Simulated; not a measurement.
# Timings for AlBNH: PBE, CCSDT(Q) and more

AlBNH has 4 atoms, and is taken here as neutral and with spin multiplicity 3, which need not be its ground state. A run at the CCSDT(Q)/cc-pVDZ level (51 basis functions) finished in 87 s, on 1 thread of an Arm Neoverse V2.

Neighbour distances: Al–N 1.66 Å, Al–B 2.04 Å, N–H 1.01 Å. Single points, run with an electronic-structure code. Settings: cc-pVDZ (51 functions). Each one ran with 1 thread of an Arm Neoverse V2.

| Method | Energy (hartree) | Correlation energy (hartree) | Wall time | Notes |
| --- | --- | --- | --- | --- |
| PBE | −322.18232 | – | 7.0 s | unrestricted |
| revPBE | −322.35501 | – | 8.0 s | unrestricted |
| r²SCAN | −322.35356 | – | 16 s | unrestricted |
| HF | −321.45582 | – | 6.0 s | unrestricted |
| B3LYP | −322.44039 | – | 3.4 s | unrestricted |
| PBE0 | −322.20267 | – | 3.6 s | unrestricted |
| ωB97M-V | −322.36594 | – | 14 s | unrestricted |
| B2PLYP | −322.21957 | – | 12 s | 7 frozen orbitals; unrestricted |
| MP2 | −321.68002 | −0.22419 | 12 s | 7 frozen orbitals; unrestricted |
| RPA@PBE | −321.88891 | −0.48498 | 10 s | 7 frozen orbitals; unrestricted |
| CCSD(T) | −321.75243 | −0.31090 | 23 s | 7 frozen orbitals; restricted open-shell |
| CCSDT(Q) | −321.75624 | −0.31470 | 87 s | 7 frozen orbitals; restricted open-shell |

No ratio to PBE is drawn for the higher levels, because of different settings or searches for a lower state. ⟨S²⟩ of the unrestricted determinant reaches 2.87, against 2.00 for a pure spin state. CCSDT(Q) lies 3.81 millihartree below CCSD(T). The T1 diagnostic reaches 0.061, so coupled cluster is less dependable here than usual.

The CCSDT(Q) run was launched with `dft run in.yaml --threads 1 --pin off --events-out ev --progress --plain --max-ram 2393MiB`.

Times are wall-clock times, each measured once on a host shared with other jobs, which makes it rough. The times of the program are those of a development build of December 2026. Unless noted, its times include a search for a lower state from other starts. Results belong to these settings; their convergence is not shown here.
